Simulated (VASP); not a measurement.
# How long does r²SCAN take for CrRu?

The system is a crystal of composition CrRu. A run at the r²SCAN level (2 atoms, 10×10×5 k mesh) took 3.4 min in VASP, with 1 MPI rank on an Intel Xeon Platinum 8375C (Ice Lake). Every run below took under five minutes.

Cell: 2 atoms, space group P-6m2, edges of 2.664, 2.664 and 4.218 Å, angles of 90°, 90° and 120°, 12.96 Å³ per atom. Single points with forces and stress, run with VASP 6.6.1.
- PBE (plane waves to 500 eV with PAW (Cr_pv, Ru_pv); 12×12×6 mesh; spin-polarised; also populations): 65 s with 1 MPI rank on an Intel Xeon Platinum 8488C (Sapphire Rapids); no gap, pressure −1.6 GPa
- PBEsol (plane waves to 500 eV with PAW (Cr_pv, Ru_pv); 21×21×12 mesh; no spin polarisation): 1.8 min with 1 MPI rank on an Intel Xeon Platinum 8259CL (Cascade Lake); no gap, pressure −11.4 GPa
- r²SCAN (plane waves to 520 eV with PAW (Cr_pv, Ru_pv); 10×10×5 mesh; spin-polarised; also populations and fields on a grid): 3.4 min with 1 MPI rank on an Intel Xeon Platinum 8375C (Ice Lake); no gap, pressure −5.9 GPa

No ratio to PBE is drawn for r²SCAN, since the runs differ in hardware and settings. The time of r²SCAN includes a first step with PBE, which took 40 s.

Each step of the r²SCAN run was launched with `mpirun -np 1 vasp_std > vasp.out`.

Times are wall-clock times, each measured once on a shared host, where other jobs can slow it. Some runs may not have reached the lowest state. The results hold for the settings shown, and need not be converged.
